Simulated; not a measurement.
# BSi2H5O at 2 levels of theory: results, times and hardware

BSi2H5O (SMILES O=[SiH][BH2-][SiH2+]) has 9 atoms, and is taken here as neutral and with spin multiplicity 1. A run at the r²SCAN-D4/def2-SVP level (89 basis functions) finished in 1.7 s, on 2 threads of an Arm Neoverse V1.

Neighbour distances: Si–O 1.52 Å, B–Si 1.92 to 1.99 Å, Si–H 1.48 to 1.49 Å, B–H 1.20 Å. Single points, computed with an electronic-structure code. Each run used 2 threads of an Arm Neoverse V1.
- r²SCAN-D4 (def2-SVP, 89 functions; no search from other starts): 1.7 s; energy −681.62124 hartree
- HF (STO-3G, 33 functions): 0.14 s; energy −672.18367 hartree

No cost ratio is given, since the runs differ in settings.

The r²SCAN-D4/def2-SVP run was launched with `dft run input.yaml --threads 2 --pin off --max-ram 4350MiB --events-out events.jsonl --progress --plain --runs-dir runs`.

Each time is the wall time of a single run on a shared host, where other jobs can slow it. The times of the program are those of a development build of December 2026. Unless noted, its times include a search for a lower state from other starts. Results belong to these settings; their convergence is not shown here.
